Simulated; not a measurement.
# CH6Ge2S at 2 levels of theory: results, times and hardware

CH6Ge2S has 10 atoms, and is taken here as neutral and with spin multiplicity 1. A run at the r²SCAN-D4/def2-SVP level (126 basis functions) finished in 5.7 s, on 2 threads of an AMD EPYC (Zen 3). Every run below took under ten seconds.

Neighbour distances include: Ge–S 2.25 Å, Ge–C 2.03 Å, Ge–H 1.88 Å, S–H 1.32 Å. No bond of normal length joins CH4Ge, GeHS and H, which come within 1.91 Å. Single points, computed with an electronic-structure code. Each run used 2 threads of an AMD EPYC (Zen 3).

| Method | Basis | Energy (hartree) | Wall time | Notes |
| --- | --- | --- | --- | --- |
| r²SCAN-D4 | def2-SVP (126 functions) | −4593.15757 | 5.7 s | no search from other starts |
| HF | STO-3G (56 functions) | −4537.45986 | 1.3 s |  |

No ratio is drawn from the two times, since the runs differ in settings.

The r²SCAN-D4/def2-SVP run was launched with `dft run input.yaml --threads 2 --pin off --max-ram 4350MiB --events-out events.jsonl --progress --plain --runs-dir runs`.

Each time is the wall time of a single run on a shared host, where other jobs can slow it. The times of the program are those of a development build of December 2026. Unless noted, its times include a search for a lower state from other starts. Results belong to these settings; their convergence is not shown here.
